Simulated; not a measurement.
# CH7BClNSi at 11 levels of theory: results, times and hardware

CH7BClNSi (SMILES C[SiH2]NBCl) has 12 atoms, and is taken here as neutral and with spin multiplicity 1. A run at the CCSD(T)/def2-TZVPP level (275 basis functions) needed 3.4 min, on 4 threads of an Arm Neoverse V1. Every run below took under five minutes.

Neighbour distances include: B–Cl 1.77 Å, Si–N 1.75 Å, Si–C 1.86 Å, B–N 1.39 Å. Single points, run with an electronic-structure code. Each run used 4 threads of an Arm Neoverse V1.

| Method | Basis | Energy (hartree) | Correlation energy (hartree) | HOMO–LUMO gap (eV) | Dipole (D) | Wall time | Notes |
| --- | --- | --- | --- | --- | --- | --- | --- |
| LDA | def2-TZVPP (275 functions) | −868.01299 | – | 5.78 | – | 1.5 s |  |
| revPBE-D4 | def2-TZVPP (275 functions) | −871.64246 | – | 5.95 | – | 2.4 s |  |
| B97M-V | def2-TZVPP (275 functions) | −871.61542 | – | 6.62 | – | 11 s |  |
| r²SCAN-D4 | def2-TZVPP (275 functions) | −871.67490 | – | 6.53 | 2.63 | 6.0 s | also forces |
| CAM-B3LYP-D4 | def2-TZVPP (275 functions) | −871.76776 | – | 10.63 | – | 4.2 s |  |
| HSE06-D4 | def2-TZVPP (275 functions) | −871.36273 | – | 7.39 | – | 4.0 s |  |
| PBE0-D4 | def2-TZVPP (275 functions) | −871.38515 | – | 8.17 | – | 3.7 s |  |
| B2PLYP | def2-TZVPP (275 functions) | −871.44438 | – | – | – | 6.5 s | 13 frozen orbitals |
| MP2 | def2-QZVPP (521 functions) | −870.60010 | −0.86244 | – | – | 27 s | 13 frozen orbitals |
| RPA@PBE | def2-TZVPP (275 functions) | −871.02239 | −1.37002 | – | – | 6.5 s | 13 frozen orbitals |
| CCSD(T) | def2-TZVPP (275 functions) | −870.60418 | −0.89423 | – | – | 3.4 min | 13 frozen orbitals |

At the same numerical settings on the same kind of machine, B2PLYP/def2-TZVPP took about 4.3 times as long as LDA/def2-TZVPP, RPA@PBE/def2-TZVPP about 4.3 times and CCSD(T)/def2-TZVPP about 130 times. No ratio to LDA/def2-TZVPP is drawn for r²SCAN-D4/def2-TZVPP or MP2/def2-QZVPP, since the runs differ in settings.

The CCSD(T)/def2-TZVPP run was launched with `dft run in.yaml --threads 4 --pin off --events-out ev --progress --plain --max-ram 10444MiB`.

Each time is the wall time of a single run on a host shared with other jobs, which makes it rough. The program was a development build of December 2026, and later builds may differ in speed. Unless noted, its times include a search for a lower state from other starts. Results belong to these settings; their convergence is not shown here.
